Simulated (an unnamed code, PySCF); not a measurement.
# How long does CCSD(T) take for C4H6FOP?

C4H6FOP (SMILES O=[PH]1CCC=C1F) has 13 atoms, and is taken here as neutral and with spin multiplicity 1. A run at the CCSD(T)/def2-SVP level (132 basis functions) took 21 s in the unnamed code, on 4 threads of an Arm Neoverse V1.

Neighbour distances include: P–O 1.50 Å, C–P 1.83 to 1.85 Å, C–F 1.33 Å, C–C 1.34 to 1.55 Å. Single points, run with the unnamed code. Each one ran with 4 threads of an Arm Neoverse V1.
- MP2 (def2-TZVPP, 312 functions; 11 frozen orbitals): 7.2 s; energy −671.43151 hartree, correlation energy −1.28516 hartree
- CCSD(T) (def2-SVP, 132 functions; 11 frozen orbitals): 21 s; energy −670.71550 hartree, correlation energy −1.10515 hartree

No cost ratio is given, since the runs differ in settings.

Another geometry was used too. Neighbour distances include: P–O 1.46 Å, C–P 1.82 to 1.83 Å, C–F 1.34 Å, C–C 1.33 to 1.53 Å. NMR calculation with field gradients, computed with PySCF 2.14.0 (with in-house routines). Settings: pcSseg-1 (156 functions); density fitting; PBE0. Result: mean C shielding 98.4 ppm, mean H shielding 27.82 ppm, HOMO–LUMO gap 7.18 eV.

Another geometry was used too. Neighbour distances include: P–O 1.46 Å, C–P 1.82 to 1.84 Å, C–F 1.34 Å, C–C 1.33 to 1.54 Å. Single point, computed with the unnamed code. Settings: def2-SVP (132 functions); no search from other starts. r²SCAN-D4 took 1.8 s on 4 threads of an Arm Neoverse V1. Result: energy −671.87916 hartree.

The CCSD(T)/def2-SVP run was launched with `dft run input.yaml --threads 4 --pin off --max-ram 7830MiB --events-out events.jsonl --progress --plain --runs-dir runs`.

Each time is the wall time of a single run on a shared host, where other jobs can slow it. The unnamed code was a development build of December 2026, and later builds may differ in speed. Unless noted, its times include a search for a lower state from other starts. Results belong to these settings; their convergence is not shown here.
